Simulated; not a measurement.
# C2H7OY at 2 levels of theory: results, times and hardware

C2H7OY has 11 atoms, and is taken here as neutral and with spin multiplicity 1. A run at the r²SCAN-D4/def2-SVP level (108 basis functions) took 2.6 s, on 2 threads of an Arm Neoverse V1. Every run below took under ten seconds.

Neighbour distances include: Y–O 3.13 Å, Y–C 2.65 Å, C–O 1.32 Å, C–C 1.49 Å. Single points, run with an electronic-structure code. Hardware for each run: 2 threads of an Arm Neoverse V1.
- r²SCAN-D4 (def2-SVP, 108 functions; no search from other starts; core potential): 2.6 s; energy −193.60393 hartree, HOMO–LUMO gap 1.32 eV
- HF (STO-3G, 49 functions): 0.38 s; energy −3450.04468 hartree

No ratio is drawn from the two times, since the runs differ in settings.

The r²SCAN-D4/def2-SVP run was launched with `dft run input.yaml --threads 2 --pin off --max-ram 5220MiB --events-out events.jsonl --progress --plain --runs-dir runs`.

Times are wall-clock times, each measured once on a host shared with other jobs, which makes it rough. The program was a development build of December 2026, and later builds may differ in speed. Unless noted, its times include a search for a lower state from other starts. The results hold for the settings shown, and need not be converged.
